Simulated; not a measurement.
# C3H2Li2: results and run times by method

C3H2Li2 (SMILES [Li][C]1=[C]([Li])C1) has 7 atoms, and is taken here as neutral and with spin multiplicity 1. A run at the r²SCAN-D4/def2-SVP level (70 basis functions) needed 1.2 s, on 1 thread of an Intel Xeon 6975P-C (Granite Rapids). Every run below took under ten seconds.

Neighbour distances: C–C 1.31 to 1.56 Å, Li–C 1.83 Å, C–H 1.09 Å. Single points, computed with an electronic-structure code. Each one ran with 1 thread of an Intel Xeon 6975P-C (Granite Rapids).

| Method | Basis | Energy (hartree) | Wall time | Notes |
| --- | --- | --- | --- | --- |
| r²SCAN-D4 | def2-SVP (70 functions) | −130.25367 | 1.2 s | no search from other starts |
| HF | STO-3G (27 functions) | −127.87289 | 0.12 s |  |

No ratio is drawn from the two times, since the runs differ in settings.

The r²SCAN-D4/def2-SVP run was launched with `dft run input.yaml --threads 1 --pin off --max-ram 2610MiB --events-out events.jsonl --progress --plain --runs-dir runs`.

Each time is the wall time of a single run on a host shared with other jobs, which makes it rough. The program was a development build of December 2026, and later builds may differ in speed. Unless noted, its times include a search for a lower state from other starts. Results belong to these settings; their convergence is not shown here.
